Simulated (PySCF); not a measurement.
# How long does PBE0 take for C4H5NOS?

C4H5NOS (SMILES OCc1cnsc1) has 12 atoms, and is taken here as neutral and with spin multiplicity 1. An NMR calculation at the PBE0/pcSseg-1 level (151 basis functions) took 16 s in PySCF, on 1 thread of an Intel Xeon Platinum 8488C (Sapphire Rapids).

Neighbour distances include: N–S 1.63 Å, C–S 1.71 Å, C–O 1.41 Å, C–N 1.30 Å. NMR calculations with field gradients, computed with PySCF 2.14.0 (with in-house routines). Settings: density fitting. Each run used 1 thread of an Intel Xeon Platinum 8488C (Sapphire Rapids).

| Method | Basis | Mean C shielding (ppm) | Mean H shielding (ppm) | HOMO–LUMO gap (eV) | Wall time | Notes |
| --- | --- | --- | --- | --- | --- | --- |
| B97-D | 6-311G** (164 functions) | 60.4 | 26.72 | 4.40 | 28 s | also a triplet excitation |
| PBE0 | pcSseg-1 (151 functions) | 55.3 | 26.10 | 6.49 | 16 s |  |

No ratio is drawn from the two times, since the runs differ in settings.

Each time is the wall time of a single run on a shared host, where other jobs can slow it. Results belong to these settings; their convergence is not shown here.
